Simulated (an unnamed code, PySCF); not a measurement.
# Timings for C6H12: B2PLYP and more

C6H12 (SMILES CCC=CCC) has 18 atoms, and is taken here as neutral and with spin multiplicity 3, which need not be its ground state. A run at the B2PLYP/6-31G* level (108 basis functions) took 97 s in PySCF, on 1 thread of an Arm Neoverse V2.

Neighbour distances: C–C 1.32 to 1.53 Å, C–H 1.08 to 1.09 Å. Single points, run with PySCF 2.14.0. Settings: unrestricted. Each run used 1 thread of an Arm Neoverse V2.

| Method | Basis | Energy (hartree) | Dipole (D) | Wall time | Notes |
| --- | --- | --- | --- | --- | --- |
| HF | 3-21G (78 functions) | −232.74512 | 0.02 | 1.5 s |  |
| B3LYP | 6-31G* (108 functions) | −235.67862 | 0.05 | 89 s |  |
| BHLYP | 6-31G* (108 functions) | −235.52501 | 0.02 | 95 s |  |
| M06-2X | 6-31G* (108 functions) | −235.53899 | 0.01 | 3.7 min |  |
| B2PLYP | 6-31G* (108 functions) | −235.35582 | – | 97 s | 6 frozen orbitals |

With matching settings and hardware, B2PLYP/6-31G* took about 1.1 times as long as B3LYP/6-31G*.

Another geometry was used too. Neighbour distances: C–C 1.33 to 1.53 Å, C–H 1.09 to 1.10 Å. Single points with forces, run with the unnamed code. Hardware for each run: 2 threads of an AMD EPYC 7R13 (Zen 3).

| Method | Basis | Energy (hartree) | Dipole (D) | Notes |
| --- | --- | --- | --- | --- |
| PBEsol-D3(BJ)-ATM | def2-mTZVPP (174 functions) | −234.44781 | 0.33 | restricted open-shell; scalar-relativistic |
| B3LYP5 | def2-mTZVP (150 functions) | −235.58036 | 0.12 | unrestricted |

The B2PLYP/6-31G* run was launched with `OMP_NUM_THREADS=1 python input.py`.

Times are wall-clock times, each measured once on a shared host, where other jobs can slow it. The unnamed code was a development build of December 2026. Results belong to these settings; their convergence is not shown here.
